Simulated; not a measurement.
# Timings for C12H6N4S6: PBE, PBE0 and more

C12H6N4S6 (SMILES Sc1cnc(-c2cnc(-c3cnc(-c4cnc(S)s4)s3)s2)s1) has 28 atoms, and is taken here as neutral and with spin multiplicity 1. A run at the PBE0-D4/def2-TZVP level (754 basis functions) finished in 7.0 s, on one NVIDIA H100 GPU and 2 threads of an AMD EPYC 7R13 (Zen 3), building on an earlier run. Every run below took under ten seconds.

Neighbour distances include: C–S 1.74 to 1.78 Å, C–N 1.32 to 1.36 Å, C–C 1.39 to 1.44 Å, S–H 1.36 Å. Single points, run with an electronic-structure code. Settings: def2-TZVP (754 functions); no search from other starts; density fitting; started from an earlier run. Each one ran with one NVIDIA H100 GPU and 2 threads of an AMD EPYC 7R13 (Zen 3).
- PBE-D4: 3.7 s; energy −3067.62654 hartree, HOMO–LUMO gap 1.74 eV
- r²SCAN-D4: 4.8 s; energy −3068.87115 hartree, HOMO–LUMO gap 1.88 eV
- PBE0-D4 (also forces): 7.0 s; energy −3067.79989 hartree, HOMO–LUMO gap 3.10 eV, dipole 2.41 D

No ratio to PBE-D4 is drawn for r²SCAN-D4 or PBE0-D4, because of different settings or a start from an earlier run.

The PBE0-D4 run was launched with `dft run in.yaml --threads 2 --pin off --events-out ev --progress --plain --max-ram 20480MiB --backend cuda --devices 0, --max-vram 18GiB`.

Each time is the wall time of a single run on a shared host, where other jobs can slow it. Other jobs may have used the GPU too. The times of the program are those of a development build of December 2026. Results belong to these settings; their convergence is not shown here.
